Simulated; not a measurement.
# C2H6GaGeN: results and run times by method

C2H6GaGeN (SMILES C#[C][GeH2][GaH][NH2]) has 11 atoms, and is taken here as neutral and with spin multiplicity 1. A run at the CCSD(T)/def2-TZVPP level (273 basis functions) needed 4.3 s, on one NVIDIA H100 GPU and 2 threads of an AMD EPYC 7R13 (Zen 3).

Neighbour distances include: Ga–Ge 2.44 Å, Ge–C 1.91 Å, Ga–N 1.81 Å, C–C 1.21 Å. Single points, computed with an electronic-structure code. Each run used one NVIDIA H100 GPU and 2 threads of an AMD EPYC 7R13 (Zen 3).

| Method | Basis | Energy (hartree) | Correlation energy (hartree) | HOMO–LUMO gap (eV) | Dipole (D) | Wall time | Notes |
| --- | --- | --- | --- | --- | --- | --- | --- |
| PBE-D4 | def2-TZVPP (273 functions) | −4135.66792 | – | 4.29 | 1.69 | 2.5 s | also forces |
| r²SCAN-D4 | def2-TZVPP (273 functions) | −4136.34615 | – | 4.71 | 1.61 | 2.6 s | also forces |
| B3LYP-D4 | def2-TZVPP (273 functions) | −4136.56243 | – | 5.70 | 1.56 | 2.2 s | also forces |
| PBE0-D4 | def2-TZVPP (273 functions) | −4135.77023 | – | 6.14 | – | 2.5 s |  |
| ωB97X-V | def2-TZVPP (273 functions) | −4136.03382 | – | 10.27 | – | 2.2 s |  |
| B2PLYP | def2-TZVPP (273 functions) | −4135.59952 | – | – | – | 1.9 s | 21 frozen orbitals |
| MP2 | def2-QZVPP (529 functions) | −4133.95100 | −1.54977 | – | – | 4.7 s | 21 frozen orbitals |
| CCSD(T) | def2-TZVPP (273 functions) | −4133.38427 | −1.07112 | – | – | 4.3 s | 21 frozen orbitals |

No ratio to PBE-D4/def2-TZVPP is drawn for the higher levels, because of different settings or a GPU on a shared host.

The CCSD(T)/def2-TZVPP run was launched with `dft run in.yaml --threads 2 --pin off --events-out ev --progress --plain --max-ram 22528MiB --backend cuda --devices 0, --max-vram 18GiB`.

Each time is the wall time of a single run on a host shared with other jobs, which makes it rough. Other jobs may have used the GPU too. The times of the program are those of a development build of December 2026. Unless noted, its times include a search for a lower state from other starts. The results hold for the settings shown, and need not be converged.
